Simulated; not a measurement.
# C2H4FNO2: results and run times by method

C2H4FNO2 (SMILES OC=NC(O)F) has 10 atoms, and is taken here as neutral and with spin multiplicity 1. A geometry optimisation at the r²SCAN0-D4/def2-SVP level (104 basis functions) needed 56 s, on 1 thread of an Arm Neoverse V2. Every run below took under a minute.

Neighbour distances at the start include: C–F 1.42 Å, C–O 1.34 to 1.37 Å, C–N 1.28 to 1.43 Å, O–H 0.98 Å. Geometry optimisations, run with an electronic-structure code. Settings: def2-SVP (104 functions). Each one ran with 1 thread of an Arm Neoverse V2.

| Method | Energy (hartree) | Dipole (D) | Wall time |
| --- | --- | --- | --- |
| PBE-D4 | −382.96794 | 2.06 | 13 s |
| r²SCAN0-D4 | −383.12229 | 2.02 | 56 s |

No ratio is drawn from the two times, because of possibly different numbers of steps.

The r²SCAN0-D4 run was launched with `dft run input.yaml --threads 1 --pin off --max-ram 2560MiB --backend cpu --events-out ev --progress --plain --runs-dir out`.

Times are wall-clock times, each measured once on a host shared with other jobs, which makes it rough. The program was a development build of December 2026, and later builds may differ in speed. Unless noted, its times include a search for a lower state from other starts. The results hold for the settings shown, and need not be converged.
